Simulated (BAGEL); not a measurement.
# The cost of calculations on C2H5SSi

C2H5SSi has 9 atoms, and is taken here with a charge of +1 and with spin multiplicity 1. A run at the B3LYP/cc-pVDZ level (89 basis functions) finished in 13 s in BAGEL, on 1 thread of an Arm Neoverse V1. Every run below took under a minute.

Neighbour distances include: C–S 1.69 Å, Si–C 1.81 Å, C–C 1.50 Å, Si–H 1.45 to 1.46 Å. Single points, computed with BAGEL 1.2.2. Settings: cc-pVDZ (89 functions); density fitting with qzvpp-jkfit. Each run used 1 thread of an Arm Neoverse V1.

| Method | Energy (hartree) | HOMO–LUMO gap (eV) | Wall time |
| --- | --- | --- | --- |
| HF | −764.78115 | 8.40 | 1.9 s |
| B3LYP | −766.58727 | 1.79 | 13 s |
| PBE0 | −766.18899 | 2.20 | 11 s |

No ratio to HF is drawn for B3LYP or PBE0, because of a very short run.

The B3LYP run was launched with `BAGEL_NUM_THREADS=1 BAGEL calc.json > calc.out`.

Each time is the wall time of a single run on a host shared with other jobs, which makes it rough. Results belong to these settings; their convergence is not shown here.
